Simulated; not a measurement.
# The cost of calculations on C4H7FOS

C4H7FOS (SMILES FC1COC(S)C1) has 14 atoms, and is taken here as neutral and with spin multiplicity 1. A run at the CCSD(T)/def2-SVP level (137 basis functions) took 55 s, on 2 threads of an Arm Neoverse V1.

Neighbour distances include: C–S 1.86 Å, C–F 1.39 Å, C–O 1.40 to 1.42 Å, C–C 1.52 to 1.55 Å. Single points, computed with an electronic-structure code. Hardware for each run: 2 threads of an Arm Neoverse V1.
- MP2 (def2-TZVPP, 326 functions; 11 frozen orbitals): 17 s; energy −728.83517 hartree, correlation energy −1.32817 hartree
- CCSD(T) (def2-SVP, 137 functions; 11 frozen orbitals): 55 s; energy −728.11807 hartree, correlation energy −1.13883 hartree

No cost ratio is given, since the runs differ in settings.

Another geometry was used too. Neighbour distances include: C–S 1.86 Å, C–F 1.37 Å, C–O 1.39 to 1.41 Å, C–C 1.53 to 1.54 Å. Single point, run with an electronic-structure code. Settings: def2-SVP (137 functions); no search from other starts. r²SCAN-D4 took 3.9 s on 2 threads of an Arm Neoverse V1. Result: energy −729.30515 hartree, HOMO–LUMO gap 6.06 eV.

The CCSD(T)/def2-SVP run was launched with `dft run input.yaml --threads 2 --pin off --max-ram 5220MiB --events-out events.jsonl --progress --plain --runs-dir runs`.

Each time is the wall time of a single run on a shared host, where other jobs can slow it. The program was a development build of December 2026, and later builds may differ in speed. Unless noted, its times include a search for a lower state from other starts. Results belong to these settings; their convergence is not shown here.
